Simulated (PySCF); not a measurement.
# The cost of calculations on C8H16O4Si

C8H16O4Si (SMILES CC[Si](CC)(OC(C)=O)OC(C)=O) has 29 atoms, and is taken here as neutral and with spin multiplicity 1. An NMR calculation at the PBE0/pcSseg-1 level (308 basis functions) finished in 89 s in PySCF, on 2 threads of an Intel Xeon Platinum 8488C (Sapphire Rapids).

Neighbour distances include: Si–O 1.70 Å, Si–C 1.86 Å, C–O 1.20 to 1.34 Å, C–C 1.50 to 1.53 Å. NMR calculations, run with PySCF 2.14.0 (with in-house routines). Settings: pcSseg-1 (308 functions); density fitting. Each one ran with 2 threads of an Intel Xeon Platinum 8488C (Sapphire Rapids).
- KT2: 85 s; mean C shielding 132.9 ppm, mean H shielding 29.82 ppm, HOMO–LUMO gap 5.37 eV
- PBE0 (also field gradients and fields on a grid): 89 s; mean C shielding 131.5 ppm, mean H shielding 29.93 ppm, HOMO–LUMO gap 7.93 eV

No cost ratio is given, since the runs differ in settings.

Each time is the wall time of a single run on a host shared with other jobs, which makes it rough. The results hold for the settings shown, and need not be converged.
